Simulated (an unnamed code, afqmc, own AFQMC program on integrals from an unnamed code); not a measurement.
# GeNH at 12 levels of theory: results, times and hardware

GeNH has 3 atoms, and is taken here with a charge of +1 and with spin multiplicity 2. A run at the CCSD(T)/def2-QZVPP level (176 basis functions) took 27 s in the unnamed code, on one NVIDIA H100 GPU and 1 thread of an AMD EPYC 7R13 (Zen 3).

Neighbour distances: Ge–N 1.89 Å, N–H 1.02 Å. Single points, run with the unnamed code. Settings: unrestricted.

| Method | Basis | Energy (hartree) | Correlation energy (hartree) | Wall time | Hardware | Notes |
| --- | --- | --- | --- | --- | --- | --- |
| PBE | cc-pVDZ (46 functions) | −2131.56924 | – | 2.4 s | 1 thread, AMD EPYC 7R13 (Zen 3) |  |
| r²SCAN | cc-pVDZ (46 functions) | −2131.89926 | – | 7.0 s | 1 thread, AMD EPYC 7R13 (Zen 3) |  |
| HF | cc-pVDZ (46 functions) | −2130.03968 | – | 3.2 s | 1 thread, AMD EPYC 7R13 (Zen 3) |  |
| B3LYP | cc-pVDZ (46 functions) | −2131.99421 | – | 3.4 s | 1 thread, AMD EPYC 7R13 (Zen 3) |  |
| PBE0 | cc-pVDZ (46 functions) | −2131.61818 | – | 3.7 s | 1 thread, AMD EPYC 7R13 (Zen 3) |  |
| ωB97M-V | cc-pVDZ (46 functions) | −2131.81581 | – | 12 s | 1 thread, AMD EPYC 7R13 (Zen 3) |  |
| B2PLYP | cc-pVDZ (46 functions) | −2131.48257 | – | 3.9 s | 1 thread, AMD EPYC 7R13 (Zen 3) | 15 frozen orbitals |
| RPA@PBE | cc-pVDZ (46 functions) | −2130.35811 | −0.34939 | 4.0 s | 1 thread, AMD EPYC 7R13 (Zen 3) | 15 frozen orbitals |
| CCSD(T) | cc-pVDZ (46 functions) | −2130.26395 | −0.22427 | 17 s | 1 thread, AMD EPYC 7R13 (Zen 3) | 15 frozen orbitals |
| CCSD(T) | def2-QZVPP (176 functions) | −2130.42000 | −0.28344 | 27 s | 1 × NVIDIA H100 + 1 thread, AMD EPYC 7R13 (Zen 3) | 15 frozen orbitals |
| CCSDT(Q) | cc-pVDZ (46 functions) | −2130.26609 | −0.22641 | 31 s | 1 thread, AMD EPYC 7R13 (Zen 3) | 15 frozen orbitals |
| CCSDTQ | cc-pVDZ (46 functions) | −2130.26594 | −0.22626 | 31 s | 1 × NVIDIA H100 + 2 threads, AMD EPYC 7R13 (Zen 3) | 15 frozen orbitals |

No ratio to PBE/cc-pVDZ is drawn for the higher levels, because of different hardware or settings or searches for a lower state. CCSDTQ/cc-pVDZ lies 1.99 millihartree below CCSD(T)/cc-pVDZ.

The geometry is the same as above. Single point, computed with afqmc (an in-house AFQMC program). Settings: cc-pVDZ (46 functions); unrestricted; 9 correlated electrons; integrals made beforehand. AFQMC/CISD (phaseless, with the CISD trial state; statistical error 0.50 millihartree) result: energy −2130.26458 hartree.

The CCSD(T)/def2-QZVPP run was launched with `dft run in.yaml --threads 1 --pin off --events-out ev --progress --plain --max-ram 24576MiB --backend cuda --devices 0, --max-vram 18GiB`.

Times are wall-clock times, each measured once on a host shared with other jobs, which makes it rough. Other jobs may have used the GPU too. The unnamed code was a development build of December 2026, and later builds may differ in speed. Unless noted, its times include a search for a lower state from other starts. The results hold for the settings shown, and need not be converged.
